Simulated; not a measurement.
# ZrB12: results and run times by method

ZrB12 has 13 atoms, and is taken here with a charge of +1 and with spin multiplicity 2. A run at the RPA@HF/def2-mTZVPP level (261 basis functions) needed 75 s, on 4 threads of an Arm Neoverse V1. Every run below took under five minutes.

Neighbour distances: Zr–B 2.29 to 3.17 Å, B–B 1.59 to 1.82 Å. Single points, computed with an electronic-structure code. Settings: unrestricted; core potential. Each run used 4 threads of an Arm Neoverse V1.

| Method | Basis | Energy (hartree) | Correlation energy (hartree) | Wall time | Notes |
| --- | --- | --- | --- | --- | --- |
| PBE-D4 | def2-TZVP (412 functions) | −344.48870 | – | 23 s | no search from other starts; started from an earlier run |
| r²SCAN-D4 | def2-TZVP (412 functions) | −344.75134 | – | 55 s | no search from other starts; started from an earlier run |
| PBE0-D4 | def2-TZVP (412 functions) | −344.49717 | – | 60 s | no search from other starts |
| RPA@HF | def2-mTZVPP (261 functions) | −343.53131 | −1.34880 | 75 s | 12 frozen orbitals |

No ratio to PBE-D4/def2-TZVP is drawn for r²SCAN-D4/def2-TZVP, PBE0-D4/def2-TZVP or RPA@HF/def2-mTZVPP, because of different settings or a start from an earlier run. ⟨S²⟩ of the unrestricted determinant reaches 1.00, against 0.75 for a pure spin state.

The RPA@HF/def2-mTZVPP run was launched with `dft run in.yaml --threads 4 --pin off --events-out ev --progress --plain --max-ram 6963MiB`.

Times are wall-clock times, each measured once on a host shared with other jobs, which makes it rough. The program was a development build of December 2026, and later builds may differ in speed. Unless noted, its times include a search for a lower state from other starts. Results belong to these settings; their convergence is not shown here.
